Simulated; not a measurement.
# The cost of calculations on SiNH6OBr

SiNH6OBr has 10 atoms, and is taken here as neutral and with spin multiplicity 1. A geometry optimisation at the B3LYP-D4/def2-SVP level (108 basis functions) finished in 33 s, on 2 threads of an Arm Neoverse V2. Every run below took under five minutes.

Neighbour distances at the start include: Si–O 1.67 Å, Si–N 1.79 Å, Br–H 1.48 Å, Si–H 1.48 to 1.49 Å. No bond of normal length joins SiNH5O and HBr, which come within 2.31 Å. Geometry optimisation, run with an electronic-structure code. Settings: def2-SVP (108 functions). B3LYP-D4 took 33 s on 2 threads of an Arm Neoverse V2. Result: energy −2996.86149 hartree, dipole 4.57 D.

Neighbour distances at the start include: Si–O 1.69 Å, Si–N 1.72 Å, Br–H 1.50 Å, Si–H 1.48 to 1.49 Å. No bond of normal length joins SiNH5O and HBr, which come within 2.20 Å. Geometry optimisation, run with an electronic-structure code. Settings: def2-SVP (108 functions). r²SCAN took 78 s on 4 threads of an Arm Neoverse V2. Result: energy −2996.69543 hartree, dipole 3.55 D.

The B3LYP-D4 run was launched with `dft run input.yaml --threads 2 --pin off --max-ram 3072MiB --backend cpu --events-out ev --progress --plain --runs-dir out`.

Times are wall-clock times, each measured once on a shared host, where other jobs can slow it. The times of the program are those of a development build of December 2026. Unless noted, its times include a search for a lower state from other starts. Results belong to these settings; their convergence is not shown here.
